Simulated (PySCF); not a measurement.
# Timings for YN2H4F: PBE, CCSD and more

YN2H4F (SMILES [NH2][Y]([NH2])[F]) has 8 atoms, and is taken here as neutral and with spin multiplicity 1. A run at the CCSD/STO-3G level (46 basis functions) took 2.9 s in PySCF, on 1 thread of an Intel Xeon at 2.7 GHz.

Neighbour distances: Y–F 2.01 Å, Y–N 2.15 Å, N–H 1.01 Å. Single points, run with PySCF 2.14.0. Hardware for each run: 1 thread of an Intel Xeon at 2.7 GHz.

| Method | Basis | Energy (hartree) | Correlation energy (hartree) | HOMO–LUMO gap (eV) | Dipole (D) | Wall time | Notes |
| --- | --- | --- | --- | --- | --- | --- | --- |
| PBE | STO-3G (46 functions) | −3462.48429 | – | 0.80 | 1.04 | 28 s | also forces |
| HF | def2-SVP (93 functions) | −248.54180 | – | 10.61 | 2.28 | 9.0 s | core potential; also forces |
| CAM-B3LYP | def2-SVP (93 functions) | −249.95750 | – | 7.22 | 2.28 | 47 s | core potential; also forces |
| PBE0 | def2-SVP (93 functions) | −249.83066 | – | 5.13 | 2.33 | 38 s | core potential; also forces |
| CCSD | STO-3G (46 functions) | −3460.16164 | −0.24449 | – | – | 2.9 s | 17 frozen orbitals |

With matching settings and hardware, PBE0/def2-SVP took about 4.3 times as long as HF/def2-SVP. No ratio to HF/def2-SVP is drawn for CAM-B3LYP/def2-SVP or CCSD/STO-3G, because of different settings or possibly different loads on the hosts.

The CCSD/STO-3G run was launched with `OMP_NUM_THREADS=1 python job.py`.

Each time is the wall time of a single run on a shared host, where other jobs can slow it. Results belong to these settings; their convergence is not shown here.
